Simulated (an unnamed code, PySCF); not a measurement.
# The cost of calculations on C4H6FNO

C4H6FNO (SMILES CC(=O)NC=CF) has 13 atoms, and is taken here as neutral and with spin multiplicity 1. A TDDFT calculation at the PBE0/def2-SVPD level (194 basis functions) took 19 s in PySCF, on 1 thread of an Intel Xeon at 2.6 GHz.

Neighbour distances include: C–F 1.35 Å, C–O 1.21 Å, C–N 1.37 to 1.38 Å, C–C 1.33 to 1.51 Å. TDDFT calculations with polarisability, run with PySCF 2.14.0 (with in-house routines). Settings: def2-SVPD (194 functions); density fitting.
- PBE (6 singlets and 2 triplets): 29 s on 1 thread of an Intel Xeon Platinum 8488C (Sapphire Rapids); lowest singlet excitation 4.94 eV, HOMO–LUMO gap 4.19 eV
- PBE0 (3 singlets; also fields on a grid): 19 s on 1 thread of an Intel Xeon at 2.6 GHz; lowest singlet excitation 5.54 eV, HOMO–LUMO gap 6.34 eV

No ratio is drawn from the two times, since the runs differ in hardware and settings.

Neighbour distances include: C–F 1.35 Å, C–O 1.21 Å, C–N 1.37 to 1.38 Å, C–C 1.33 to 1.51 Å. Single point, run with the unnamed code. Settings: def2-SVP (128 functions); no search from other starts. r²SCAN-D4 result: energy −385.35107 hartree.

The r²SCAN-D4/def2-SVP run was launched with `dft run input.yaml --threads 2 --pin off --max-ram 4350MiB --events-out events.jsonl --progress --plain --runs-dir runs`.

Times are wall-clock times, each measured once on a shared host, where other jobs can slow it. The results hold for the settings shown, and need not be converged.
